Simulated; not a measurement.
# The cost of calculations on CH4BSi

CH4BSi has 7 atoms, and is taken here as neutral and with spin multiplicity 2. A run at the CCSD(T)/def2-TZVPP level (160 basis functions) took 58 s, on 2 threads of an Arm Neoverse V2. Every run below took under a minute.

Neighbour distances: B–Si 1.89 Å, B–C 1.39 Å, Si–H 1.48 Å, C–H 1.09 Å. Single points, run with an electronic-structure code. Settings: def2-TZVPP (160 functions); unrestricted. Hardware for each run: 2 threads of an Arm Neoverse V2.
- PBE-D4: 3.3 s; energy −354.52823 hartree
- r²SCAN-D4: 7.5 s; energy −354.70605 hartree
- B3LYP-D4: 4.0 s; energy −354.81231 hartree
- PBE0-D4: 3.4 s; energy −354.56588 hartree
- ωB97M-V: 11 s; energy −354.70842 hartree
- CCSD(T) (7 frozen orbitals): 58 s; energy −354.16098 hartree, correlation energy −0.41809 hartree

No ratio to PBE-D4 is drawn for the higher levels, because of different settings or searches for a lower state.

The CCSD(T) run was launched with `dft run in.yaml --threads 2 --pin off --events-out ev --progress --plain --max-ram 4352MiB`.

Each time is the wall time of a single run on a host shared with other jobs, which makes it rough. The times of the program are those of a development build of December 2026. Unless noted, its times include a search for a lower state from other starts. The results hold for the settings shown, and need not be converged.
